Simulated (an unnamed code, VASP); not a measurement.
# What PBE and B3LYP cost for Pd

The system is a crystal of composition Pd. A relaxation of cell and atoms at the B3LYP level (2 atoms, 6×6×3 k mesh) took 93 min in VASP, with 1 MPI rank on an Intel Xeon Platinum 8559C (Emerald Rapids).

Starting cell: 2 atoms, space group P6_3/mmc, edges of 2.784, 2.784 and 4.629 Å, angles of 90°, 90° and 120°, 15.53 Å³ per atom. Relaxations of cell and atoms, run with VASP 6.6.1. Settings: plane waves to 600 eV with PAW (Pd); no spin polarisation.

| Method | k mesh | Relaxed volume (Å³/atom) | Gap (eV) | Wall time | Hardware |
| --- | --- | --- | --- | --- | --- |
| PBE | 11×11×6 | 15.37 | none | 2.3 min | 1 MPI rank, AMD EPYC 7R13 (Zen 3) |
| r²SCAN | 10×10×6 | 15.06 | none | 5.1 min | 1 MPI rank, Intel Xeon 6975P-C (Granite Rapids) |
| B3LYP | 6×6×3 | 15.77 | none | 93 min | 1 MPI rank, Intel Xeon Platinum 8559C (Emerald Rapids) |

No ratio to PBE is drawn for r²SCAN or B3LYP, since the runs differ in hardware and settings. The time of B3LYP includes a first step with PBE, which took 6.4 s.

The cell is the same as at the start above. Single points with forces and stress, run with the unnamed code. Settings: no spin polarisation.

| Method | Basis | k mesh | Gap (eV) | Pressure (GPa) | Hardware | Notes |
| --- | --- | --- | --- | --- | --- | --- |
| PBE | PAW, 420 eV | 11×11×6 | none | −1.4 | 2 threads, Arm Neoverse V1 |  |
| r²SCAN | PAW, 500 eV | 6×6×4 | none | −6.5 | 2 threads, Arm Neoverse V1 | also bands on a path |
| HF | PAW, 420 eV | 6×6×3 | none | 10.8 | 1 × NVIDIA H100 + 2 threads, AMD EPYC 7R13 (Zen 3) |  |
| PBEsol0 | PAW, 420 eV | 6×6×3 | none | −13.9 | 1 × NVIDIA H100 + 2 threads, AMD EPYC 7R13 (Zen 3) |  |

No ratio to PBE is drawn for r²SCAN or PBEsol0, since the runs differ in hardware or settings.

Each step of the B3LYP run was launched with `mpirun -np 1 vasp_std > vasp.out`.

Each time is the wall time of a single run on a host shared with other jobs, which makes it rough. The unnamed code was a development build of December 2026. The 6×6×3 mesh is coarse, and a denser one would cost more. Results belong to these settings; their convergence is not shown here.
